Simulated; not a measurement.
# How long does r²SCAN take for BSiPH2F2?

BSiPH2F2 has 7 atoms, and is taken here as neutral and with spin multiplicity 1. A run at the r²SCAN-D4/def2-SVP level (88 basis functions) took 1.8 s, on 1 thread of an AMD EPYC 7R43 (Zen 3). Every run below took under ten seconds.

Neighbour distances include: Si–F 1.60 to 1.61 Å, B–P 1.82 Å, B–Si 1.87 Å, P–H 1.40 Å. Single points, run with an electronic-structure code. Each run used 1 thread of an AMD EPYC 7R43 (Zen 3).

| Method | Basis | Energy (hartree) | HOMO–LUMO gap (eV) | Wall time | Notes |
| --- | --- | --- | --- | --- | --- |
| r²SCAN-D4 | def2-SVP (88 functions) | −856.10830 | 2.60 | 1.8 s | no search from other starts |
| HF | STO-3G (35 functions) | −844.06824 | – | 0.22 s |  |

No ratio is drawn from the two times, since the runs differ in settings.

The r²SCAN-D4/def2-SVP run was launched with `dft run input.yaml --threads 1 --pin off --max-ram 2610MiB --events-out events.jsonl --progress --plain --runs-dir runs`.

Each time is the wall time of a single run on a host shared with other jobs, which makes it rough. The program was a development build of December 2026, and later builds may differ in speed. Unless noted, its times include a search for a lower state from other starts. The results hold for the settings shown, and need not be converged.
